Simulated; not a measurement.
Timings for C2H2GeSi: r²SCAN, CCSD(T) and more

C2H2GeSi (SMILES [CH2]1[C]2=[Si]=[Ge]12) has 6 atoms, and is taken here as neutral and with spin multiplicity 1. A run at the CCSD(T)/def2-TZVP level (159 basis functions) took 47 s, on 2 threads of an Intel Xeon at 2.5 GHz (Skylake/Cascade Lake).

Neighbour distances include: Ge–Si 2.51 Å, Ge–C 2.03 to 2.22 Å, Si–C 1.73 Å, C–C 1.40 Å. Single points, computed with an electronic-structure code. Each run used 2 threads of an Intel Xeon at 2.5 GHz (Skylake/Cascade Lake).

Method   Basis                       Energy (hartree)  Correlation energy (hartree)  HOMO–LUMO gap (eV)  Dipole (D)  Wall time  Notes
PBE0     def2-TZVPD (189 functions)  −2443.39794       –                             4.35                1.43        11 s       also forces
CCSD(T)  def2-TZVP (159 functions)   −2441.84919       −0.70465                      –                   –           47 s       16 frozen orbitals

No ratio is drawn from the two times, since the runs differ in settings.

Another geometry was used too. Neighbour distances include: Ge–Si 2.58 Å, Ge–C 2.03 to 2.07 Å, Si–C 1.76 Å, C–C 1.42 Å. Single point, computed with an electronic-structure code. Settings: def2-SVP (88 functions); no search from other starts. r²SCAN-D4 took 2.5 s on 2 threads of an Intel Xeon at 2.5 GHz (Skylake/Cascade Lake). Result: energy −2443.34820 hartree.

The CCSD(T)/def2-TZVP run was launched with:
    dft run input.yaml --threads 2 --pin off --max-ram 4350MiB --events-out events.jsonl --progress --plain --runs-dir runs

Times are wall-clock times, each measured once on a host shared with other jobs, which makes it rough. The times of the program are those of a development build of December 2026. Unless noted, its times include a search for a lower state from other starts. Results belong to these settings; their convergence is not shown here.
